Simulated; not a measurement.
How long does r²SCAN take for Mo18HS35?

The system is a supercell of composition Mo18HS35 with a charge of +1 per cell. A run at the r²SCAN level (54 atoms, 3×3×2 k mesh) needed 86 s, on 4 threads of an Intel Xeon 6975P-C (Granite Rapids).

Starting cell: 54 atoms, edges of 9.367, 9.367 and 12.083 Å, angles of 90°, 90° and 120°, 17.00 Å³ per atom. Relaxation of the atoms, run with an electronic-structure code. Settings: plane waves to 420 eV with PAW (an earlier set); a 1×1×1 shifted k mesh; no spin polarisation. PBE took 56 s on 8 threads of an Intel Xeon Platinum 8259CL (Cascade Lake). Result: gap 0.74 eV.

Another structure of this composition: 54 atoms, edges of 9.507, 9.507 and 12.324 Å, angles of 90°, 90° and 120°, 17.86 Å³ per atom. Single point with forces, stress, populations and field gradients, run with an electronic-structure code. Settings: plane waves to 500 eV with PAW; a 3×3×2 k mesh; no spin polarisation. r²SCAN took 86 s on 4 threads of an Intel Xeon 6975P-C (Granite Rapids). Result: gap 0.06 eV, largest force 0.179 eV/Å.

The r²SCAN run was launched with:
    dft run input.yaml --threads 4 --pin off --max-ram 8192MiB --backend cpu --events-out ev --progress --plain --runs-dir out

Each time is the wall time of a single run on a host shared with other jobs, which makes it rough. The program was a development build of December 2026, and later builds may differ in speed. Gaps lie between the cell's highest filled and lowest empty level on the k mesh. The 1×1×1 mesh is coarse, and a denser one would cost more. Results belong to these settings; their convergence is not shown here.
